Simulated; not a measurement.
# The cost of calculations on C4Ru

C4Ru has 5 atoms, and is taken here with a charge of −1 and with spin multiplicity 2. A run at the PBE0-D4/def2-TZVPD level (188 basis functions) needed 14 s, on 4 threads of an Arm Neoverse V1. Every run below took under a minute.

Neighbour distances: Ru–C 1.81 to 2.07 Å, C–C 1.39 to 1.57 Å. Single points, run with an electronic-structure code. Settings: def2-TZVPD (188 functions); unrestricted; no search from other starts; core potential. Each one ran with 4 threads of an Arm Neoverse V1.

| Method | Energy (hartree) | Wall time | Notes |
| --- | --- | --- | --- |
| PBE-D4 | −247.04156 | 3.9 s | started from an earlier run |
| r²SCAN-D4 | −247.13585 | 19 s | started from an earlier run |
| PBE0-D4 | −246.96993 | 14 s |  |

No ratio to PBE-D4 is drawn for r²SCAN-D4 or PBE0-D4, because of different settings or a start from an earlier run. The highest filled level lies above zero in at least one run, where the extra charge is then held only by the finite basis.

The PBE0-D4 run was launched with `dft run in.yaml --threads 4 --pin off --events-out ev --progress --plain --max-ram 4787MiB`.

Each time is the wall time of a single run on a shared host, where other jobs can slow it. The program was a development build of December 2026, and later builds may differ in speed. Results belong to these settings; their convergence is not shown here.
